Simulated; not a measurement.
AlSi2H4F2 at 2 levels of theory: results, times and hardware

AlSi2H4F2 (SMILES F[SiH+][AlH-]([F])[SiH2+]) has 9 atoms, and is taken here with a charge of +1 and with spin multiplicity 1. A run at the r²SCAN-D4/def2-SVP level (102 basis functions) finished in 1.9 s, on 2 threads of an Intel Xeon Platinum 8259CL (Cascade Lake). Every run below took under ten seconds.

Neighbour distances include: Al–Si 2.51 to 2.53 Å, Si–F 1.66 Å, Al–F 1.65 Å, Si–H 1.47 to 1.49 Å. Single points, run with an electronic-structure code. Hardware for each run: 2 threads of an Intel Xeon Platinum 8259CL (Cascade Lake).

Method     Basis                     Energy (hartree)  HOMO–LUMO gap (eV)  Wall time  Notes
r²SCAN-D4  def2-SVP (102 functions)  −1022.64724       2.35                1.9 s      no search from other starts
HF         STO-3G (41 functions)     −1008.43256       –                   0.28 s

No ratio is drawn from the two times, since the runs differ in settings.

The r²SCAN-D4/def2-SVP run was launched with:
    dft run input.yaml --threads 2 --pin off --max-ram 4350MiB --events-out events.jsonl --progress --plain --runs-dir runs

Each time is the wall time of a single run on a host shared with other jobs, which makes it rough. The program was a development build of December 2026, and later builds may differ in speed. Unless noted, its times include a search for a lower state from other starts. The results hold for the settings shown, and need not be converged.
